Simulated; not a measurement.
# The cost of calculations on Sr2AuSb

The system is a crystal of composition Sr2AuSb. A relaxation of cell and atoms at the r²SCAN level (4 atoms, 6×6×6 k mesh) needed 33 s, on 1 thread of an Intel Xeon Platinum 8259CL (Cascade Lake). Every run below took under a minute.

Starting cell: 4 atoms, space group Fm-3m, edges of 5.582 Å, angles of 60°, 30.75 Å³ per atom. Relaxations of cell and atoms, run with an electronic-structure code. Settings: a 6×6×6 k mesh; no spin polarisation.

| Method | Basis | Relaxed volume (Å³/atom) | Gap (eV) | Wall time | Hardware |
| --- | --- | --- | --- | --- | --- |
| PBE | PAW, 420 eV | 31.01 | 0.68 | 12 s | 1 thread, Arm Neoverse V1 |
| r²SCAN | PAW, 500 eV | 30.61 | 1.01 | 33 s | 1 thread, Intel Xeon Platinum 8259CL (Cascade Lake) |

No ratio is drawn from the two times, since the runs differ in hardware and settings.

The r²SCAN run was launched with `dft run input.yaml --threads 1 --pin off --max-ram 2560MiB --backend cpu --events-out ev --progress --plain --runs-dir out`.

Times are wall-clock times, each measured once on a shared host, where other jobs can slow it. The program was a development build of December 2026, and later builds may differ in speed. Gaps are read on the k mesh, which can miss the band edges. The results hold for the settings shown, and need not be converged.
